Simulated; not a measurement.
# Timings for CH4AlMg: PBE, CCSD(T) and more

CH4AlMg has 7 atoms, and is taken here with a charge of −1 and with spin multiplicity 1. A run at the CCSD(T)/def2-TZVPPD level (188 basis functions) took 56 s, on 2 threads of an Arm Neoverse V1. Every run below took under a minute.

Neighbour distances: Mg–Al 2.91 Å, Mg–C 2.17 Å, Al–H 1.68 Å, C–H 1.10 Å. Single points, run with an electronic-structure code. Settings: def2-TZVPPD (188 functions). Each run used 2 threads of an Arm Neoverse V1.
- PBE-D4: 1.9 s; energy −482.70177 hartree
- r²SCAN-D4: 4.0 s; energy −482.93031 hartree
- B3LYP-D4: 3.1 s; energy −483.07653 hartree
- PBE0-D4: 2.7 s; energy −482.74680 hartree, HOMO–LUMO gap 1.94 eV
- ωB97M-V: 11 s; energy −482.95080 hartree
- CCSD(T) (7 frozen orbitals): 56 s; energy −482.22935 hartree, correlation energy −0.53677 hartree

With matching settings and hardware, r²SCAN-D4 took about 2.1 times as long as PBE-D4, ωB97M-V about 5.8 times and CCSD(T) about 29 times. The highest filled level lies above zero in at least one run, where the extra charge is then held only by the finite basis.

The CCSD(T) run was launched with `dft run in.yaml --threads 2 --pin off --events-out ev --progress --plain --max-ram 4352MiB`.

Each time is the wall time of a single run on a host shared with other jobs, which makes it rough. The times of the program are those of a development build of December 2026. Unless noted, its times include a search for a lower state from other starts. Results belong to these settings; their convergence is not shown here.
